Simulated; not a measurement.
CNO at 2 levels of theory: results, times and hardware

CNO has 3 atoms, and is taken here with a charge of +2 and with spin multiplicity 4, which need not be its ground state. A geometry optimisation at the B3LYP/def2-TZVPP level (93 basis functions) finished in 5.8 s, on 4 threads of an AMD EPYC 7R43 (Zen 3).

Neighbour distances at the start: C–O 1.13 Å, C–N 1.32 Å. Geometry optimisation, run with an electronic-structure code. Settings: cc-pVTZ; unrestricted. CCSD(T) (3 frozen orbitals) took 1.8 min on 4 threads of an AMD EPYC 7R43 (Zen 3). Result: energy −166.45592 hartree, correlation energy −0.45760 hartree.

⟨S²⟩ of the unrestricted determinant reaches 4.12, against 3.75 for a pure spin state.

Neighbour distances at the start: C–O 1.10 Å, C–N 1.50 Å. Geometry optimisation, computed with an electronic-structure code. Settings: def2-TZVPP (93 functions); unrestricted. B3LYP took 5.8 s on 4 threads of an AMD EPYC 7R43 (Zen 3). Result: energy −166.74768 hartree.

The B3LYP/def2-TZVPP run was launched with:
    dft run input.yaml --threads 4 --pin off --max-ram 12288MiB --backend cpu --events-out ev --progress --plain --runs-dir out

Each time is the wall time of a single run on a host shared with other jobs, which makes it rough. The times of the program are those of a development build of December 2026. Unless noted, its times include a search for a lower state from other starts. The results hold for the settings shown, and need not be converged.
